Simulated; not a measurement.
# What PBE and PBE0 cost for C6H11IN2

C6H11IN2 (SMILES CCn1cc[n+](C)c1.[I-]) has 20 atoms, and is taken here as neutral and with spin multiplicity 3, which need not be its ground state. A run at the PBE0-D4/def2-TZVP level (364 basis functions) needed 39 s, on 4 threads of an Arm Neoverse V2. Every run below took under a minute.

Neighbour distances: C–N 1.36 to 1.47 Å, C–C 1.37 to 1.53 Å, C–H 1.09 to 1.12 Å. No bond of normal length joins C6H11N2 and I, which come within 2.93 Å. Single points, computed with an electronic-structure code. Settings: def2-TZVP (364 functions); unrestricted; no search from other starts; core potential. Each one ran with 4 threads of an Arm Neoverse V2.
- PBE-D4 (started from an earlier run): 12 s; energy −642.04810 hartree
- PBE0-D4: 39 s; energy −642.10113 hartree

No cost ratio is given, since the runs differ in settings.

The PBE0-D4 run was launched with `dft run in.yaml --threads 4 --pin off --events-out ev --progress --plain --max-ram 6963MiB`.

Times are wall-clock times, each measured once on a host shared with other jobs, which makes it rough. The times of the program are those of a development build of December 2026. Results belong to these settings; their convergence is not shown here.
